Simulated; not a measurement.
# C2HAlLi at 2 levels of theory: results, times and hardware

C2HAlLi (SMILES [Li][C]1=[CH][Al]1) has 5 atoms, and is taken here as neutral and with spin multiplicity 2. A run at the r²SCAN-D4/def2-SVP level (60 basis functions) finished in 2.1 s, on 2 threads of an Arm Neoverse V1. Every run below took under ten seconds.

Neighbour distances: Al–C 2.06 to 2.09 Å, C–C 1.30 Å, Li–C 1.91 Å, C–H 1.09 Å. Single points, run with an electronic-structure code. Settings: unrestricted. Each run used 2 threads of an Arm Neoverse V1.
- r²SCAN-D4 (def2-SVP, 60 functions; no search from other starts): 2.1 s; energy −326.43014 hartree
- HF (STO-3G, 25 functions): 0.30 s; energy −321.57880 hartree

No ratio is drawn from the two times, since the runs differ in settings. ⟨S²⟩ of the unrestricted determinant reaches 1.49, against 0.75 for a pure spin state.

The r²SCAN-D4/def2-SVP run was launched with `dft run input.yaml --threads 2 --pin off --max-ram 4350MiB --events-out events.jsonl --progress --plain --runs-dir runs`.

Times are wall-clock times, each measured once on a host shared with other jobs, which makes it rough. The times of the program are those of a development build of December 2026. Unless noted, its times include a search for a lower state from other starts. Results belong to these settings; their convergence is not shown here.
